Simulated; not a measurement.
Timings for C2H2P2: r²SCAN, CCSD(T) and more

C2H2P2 (SMILES C=C1P=P1) has 6 atoms, and is taken here as neutral and with spin multiplicity 1. A run at the CCSD(T)/def2-TZVP level (148 basis functions) needed 24 s, on 1 thread of an Arm Neoverse V2. Every run below took under a minute.

Neighbour distances: P–P 2.08 Å, C–P 1.82 Å, C–C 1.34 Å, C–H 1.10 Å. Single points, run with an electronic-structure code. Each one ran with 1 thread of an Arm Neoverse V2.

Method   Basis                       Energy (hartree)  Correlation energy (hartree)  HOMO–LUMO gap (eV)  Dipole (D)  Wall time  Notes
PBE0     def2-TZVPD (178 functions)  −759.75256        –                             3.16                0.26        6.3 s      also forces
CCSD(T)  def2-TZVP (148 functions)   −759.00728        −0.66324                      –                   –           24 s       12 frozen orbitals

No cost ratio is given, since the runs differ in settings.

Another geometry was used too. Neighbour distances: P–P 2.05 Å, C–P 1.80 Å, C–C 1.32 Å, C–H 1.08 Å. Single point, run with an electronic-structure code. Settings: def2-SVP (74 functions); no search from other starts. r²SCAN-D4 took 1.5 s on 1 thread of an Arm Neoverse V2. Result: energy −759.68893 hartree.

The CCSD(T)/def2-TZVP run was launched with:
    dft run input.yaml --threads 1 --pin off --max-ram 2610MiB --events-out events.jsonl --progress --plain --runs-dir runs

Each time is the wall time of a single run on a shared host, where other jobs can slow it. The program was a development build of December 2026, and later builds may differ in speed. Unless noted, its times include a search for a lower state from other starts. Results belong to these settings; their convergence is not shown here.
